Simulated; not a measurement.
C3H10BN2P: results and run times by method

C3H10BN2P (SMILES CN1CCNB1P) has 17 atoms, and is taken here as neutral and with spin multiplicity 1. A run at the CCSD(T)/def2-SVP level (152 basis functions) finished in 37 s, on 4 threads of an Arm Neoverse V1.

Neighbour distances include: B–P 1.94 Å, C–N 1.44 to 1.46 Å, C–C 1.54 Å, B–N 1.42 Å. Single points, run with an electronic-structure code. Each one ran with 4 threads of an Arm Neoverse V1.

Method   Basis                       Energy (hartree)  Correlation energy (hartree)  Wall time  Notes
MP2      def2-TZVPP (368 functions)  −595.09823        −1.18124                      11 s       11 frozen orbitals
CCSD(T)  def2-SVP (152 functions)    −594.59076        −1.06774                      37 s       11 frozen orbitals

No cost ratio is given, since the runs differ in settings.

Another geometry was used too. Neighbour distances include: B–P 1.91 Å, C–N 1.43 to 1.45 Å, C–C 1.54 Å, B–N 1.40 Å. Single point, run with an electronic-structure code. Settings: def2-SVP (152 functions); no search from other starts. r²SCAN-D4 took 2.2 s on 4 threads of an Arm Neoverse V1. Result: energy −595.63949 hartree.

The CCSD(T)/def2-SVP run was launched with:
    dft run input.yaml --threads 4 --pin off --max-ram 7830MiB --events-out events.jsonl --progress --plain --runs-dir runs

Each time is the wall time of a single run on a host shared with other jobs, which makes it rough. The times of the program are those of a development build of December 2026. Unless noted, its times include a search for a lower state from other starts. Results belong to these settings; their convergence is not shown here.
